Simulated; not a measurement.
# CH8O2Si2 at 8 levels of theory: results, times and hardware

CH8O2Si2 (SMILES O[SiH2]C[SiH2]O) has 13 atoms, and is taken here as neutral and with spin multiplicity 1. A run at the CCSD(T)/def2-TZVPP level (289 basis functions) finished in 3.8 s, on one NVIDIA H100 GPU and 2 threads of an AMD EPYC 7R13 (Zen 3). Every run below took under ten seconds.

Neighbour distances include: Si–O 1.64 to 1.67 Å, Si–C 1.85 to 1.88 Å, Si–H 1.48 to 1.49 Å, O–H 0.96 to 0.97 Å. Single points, run with an electronic-structure code. Each one ran with one NVIDIA H100 GPU and 2 threads of an AMD EPYC 7R13 (Zen 3).

| Method | Basis | Energy (hartree) | Correlation energy (hartree) | HOMO–LUMO gap (eV) | Dipole (D) | Wall time | Notes |
| --- | --- | --- | --- | --- | --- | --- | --- |
| PBE-D4 | def2-TZVPP (289 functions) | −772.04708 | – | 5.88 | 2.63 | 2.4 s | also forces |
| r²SCAN-D4 | def2-TZVPP (289 functions) | −772.41846 | – | 6.75 | 2.69 | 2.3 s | also forces |
| PBE0-D4 | def2-TZVPP (289 functions) | −772.11700 | – | 8.23 | – | 1.6 s |  |
| ωB97M-V | def2-TZVPP (289 functions) | −772.45047 | – | 12.08 | 2.76 | 2.8 s | also forces |
| ωB97X-V | def2-TZVPP (289 functions) | −772.41557 | – | 12.60 | – | 2.0 s |  |
| B2PLYP | def2-TZVPP (289 functions) | −772.19056 | – | – | – | 2.3 s | 13 frozen orbitals |
| MP2 | def2-QZVPP (551 functions) | −771.35081 | −0.98014 | – | – | 4.3 s | 13 frozen orbitals |
| CCSD(T) | def2-TZVPP (289 functions) | −771.33354 | −0.99074 | – | – | 3.8 s | 13 frozen orbitals |

No ratio to PBE-D4/def2-TZVPP is drawn for the higher levels, because of different settings or a GPU on a shared host.

The CCSD(T)/def2-TZVPP run was launched with `dft run in.yaml --threads 2 --pin off --events-out ev --progress --plain --max-ram 20480MiB --backend cuda --devices 0, --max-vram 18GiB`.

Each time is the wall time of a single run on a shared host, where other jobs can slow it. Other jobs may have used the GPU too. The times of the program are those of a development build of December 2026. Unless noted, its times include a search for a lower state from other starts. The results hold for the settings shown, and need not be converged.
